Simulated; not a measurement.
# What PBE and r²SCAN cost for W3In

The system is a periodic cell of composition W3In. A run at the r²SCAN level (8 atoms, 10×10×2 k mesh) finished in 2.7 min, on 1 thread of an Intel Xeon 6975P-C (Granite Rapids). Every run below took under five minutes.

Cell: 8 atoms, edges of 3.185, 3.185 and 14.818 Å, angles of 96.2°, 96.2° and 90°, 18.56 Å³ per atom. Single points with forces, stress, bands on a path, DOS, Bader charges, populations and fields on a grid, run with an electronic-structure code. Settings: a 10×10×2 k mesh; no spin polarisation. Each one ran with 1 thread of an Intel Xeon 6975P-C (Granite Rapids).
- PBE (plane waves to 420 eV with PAW): 2.0 min; no gap, pressure 0.0 GPa, largest force 0.004 eV/Å
- r²SCAN (plane waves to 500 eV with PAW): 2.7 min; no gap, pressure −3.6 GPa, largest force 0.155 eV/Å

No ratio is drawn from the two times, since the runs differ in settings.

The r²SCAN run was launched with `dft run input.yaml --threads 1 --pin off --max-ram 2560MiB --backend cpu --events-out ev --progress --plain --runs-dir out`.

Times are wall-clock times, each measured once on a shared host, where other jobs can slow it. The times of the program are those of a development build of December 2026. Results belong to these settings; their convergence is not shown here.
